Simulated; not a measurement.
# How long does PBE0 take for CH2F2GaSi?

CH2F2GaSi (SMILES F[Si+](F)[CH2][Ga]) has 7 atoms, and is taken here with a charge of +1 and with spin multiplicity 3, which need not be its ground state. A run at the PBE0/def2-TZVPD level (232 basis functions) took 29 s, on 2 threads of an Intel Xeon Platinum 8375C (Ice Lake). Every run below took under a minute.

Neighbour distances: Ga–C 2.37 Å, Si–F 1.58 Å, Si–C 1.74 Å, C–H 1.10 Å. Single point, run with an electronic-structure code. Settings: def2-TZVPD (232 functions); unrestricted. PBE0 took 29 s on 2 threads of an Intel Xeon Platinum 8375C (Ice Lake). Result: energy −2452.56943 hartree.

Another geometry was used too. Neighbour distances: Ga–C 2.29 Å, Si–F 1.58 Å, Si–C 1.74 Å, C–H 1.10 Å. Single point, run with an electronic-structure code. Settings: def2-SVP (102 functions); unrestricted; no search from other starts. r²SCAN-D4 took 4.2 s on 2 threads of an Intel Xeon Platinum 8375C (Ice Lake). Result: energy −2452.39056 hartree.

The PBE0/def2-TZVPD run was launched with `dft run input.yaml --threads 2 --pin off --max-ram 4350MiB --events-out events.jsonl --progress --plain --runs-dir runs`.

Times are wall-clock times, each measured once on a shared host, where other jobs can slow it. The times of the program are those of a development build of December 2026. Unless noted, its times include a search for a lower state from other starts. Results belong to these settings; their convergence is not shown here.
